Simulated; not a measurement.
# C4H6N2SSe at 2 levels of theory: results, times and hardware

C4H6N2SSe (SMILES NCc1[se]ncc1S) has 14 atoms, and is taken here as neutral and with spin multiplicity 1. A run at the r²SCAN-D4/def2-SVP level (164 basis functions) needed 3.0 s, on 4 threads of an Arm Neoverse V2. Every run below took under ten seconds.

Neighbour distances include: N–Se 1.78 Å, C–Se 1.87 Å, C–S 1.77 Å, C–N 1.30 to 1.44 Å. Single points, computed with an electronic-structure code. Hardware for each run: 4 threads of an Arm Neoverse V2.

| Method | Basis | Energy (hartree) | Wall time | Notes |
| --- | --- | --- | --- | --- |
| r²SCAN-D4 | def2-SVP (164 functions) | −3064.46063 | 3.0 s | no search from other starts |
| HF | STO-3G (63 functions) | −3027.27634 | 0.36 s |  |

No ratio is drawn from the two times, since the runs differ in settings.

The r²SCAN-D4/def2-SVP run was launched with `dft run input.yaml --threads 4 --pin off --max-ram 7830MiB --events-out events.jsonl --progress --plain --runs-dir runs`.

Times are wall-clock times, each measured once on a host shared with other jobs, which makes it rough. The times of the program are those of a development build of December 2026. Unless noted, its times include a search for a lower state from other starts. The results hold for the settings shown, and need not be converged.
